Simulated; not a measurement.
# Timings for BCl3: PBEsol and r²SCAN

The system is a crystal of composition BCl3. A relaxation of cell and atoms at the r²SCAN+rVV10 level (8 atoms, 6×6×4 k mesh) took 30 s, on 4 threads of an Arm Neoverse V1.

Starting cell: 8 atoms, space group P6_3/mmc, edges of 5.421, 5.421 and 6.571 Å, angles of 90°, 90° and 120°, 20.90 Å³ per atom. Relaxation of cell and atoms, run with an electronic-structure code. Further output: fields on a grid. Settings: plane waves to 500 eV with PAW; a 6×6×4 k mesh; no spin polarisation. r²SCAN+rVV10 took 30 s on 4 threads of an Arm Neoverse V1. Result: relaxed volume 21.24 Å³/atom, no gap.

Starting cell: 8 atoms, space group P6_3/mmc, edges of 6.806, 6.806 and 5.484 Å, angles of 90°, 90° and 120°, 27.50 Å³ per atom. Relaxation of cell and atoms, run with an electronic-structure code. Settings: plane waves to 420 eV with PAW; a 6×6×4 k mesh; no spin polarisation. PBEsol took 27 s on 4 threads of an Arm Neoverse V1. Result: relaxed volume 20.90 Å³/atom, no gap.

The r²SCAN+rVV10 run was launched with `dft run input.yaml --threads 4 --pin off --max-ram 4608MiB --backend cpu --events-out ev --progress --plain --runs-dir out`.

Each time is the wall time of a single run on a shared host, where other jobs can slow it. The program was a development build of December 2026, and later builds may differ in speed. The results hold for the settings shown, and need not be converged.
